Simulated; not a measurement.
# The cost of calculations on CaSiPH5

CaSiPH5 has 8 atoms, and is taken here as neutral and with spin multiplicity 1. A run at the r²SCAN-D4/def2-SVP level (85 basis functions) needed 7.5 s, on 1 thread of an AMD EPYC (Zen 3). Every run below took under ten seconds.

Neighbour distances include: Ca–P 2.87 Å, Ca–Si 2.92 Å, Si–P 2.28 Å, Ca–H 1.74 to 1.82 Å. Single points, computed with an electronic-structure code. Each one ran with 1 thread of an AMD EPYC (Zen 3).

| Method | Basis | Energy (hartree) | Wall time | Notes |
| --- | --- | --- | --- | --- |
| r²SCAN-D4 | def2-SVP (85 functions) | −1310.93023 | 7.5 s | no search from other starts |
| HF | STO-3G (36 functions) | −1295.19351 | 0.91 s |  |

No cost ratio is given, since the runs differ in settings.

The r²SCAN-D4/def2-SVP run was launched with `dft run input.yaml --threads 1 --pin off --max-ram 2610MiB --events-out events.jsonl --progress --plain --runs-dir runs`.

Each time is the wall time of a single run on a shared host, where other jobs can slow it. The program was a development build of December 2026, and later builds may differ in speed. Unless noted, its times include a search for a lower state from other starts. Results belong to these settings; their convergence is not shown here.
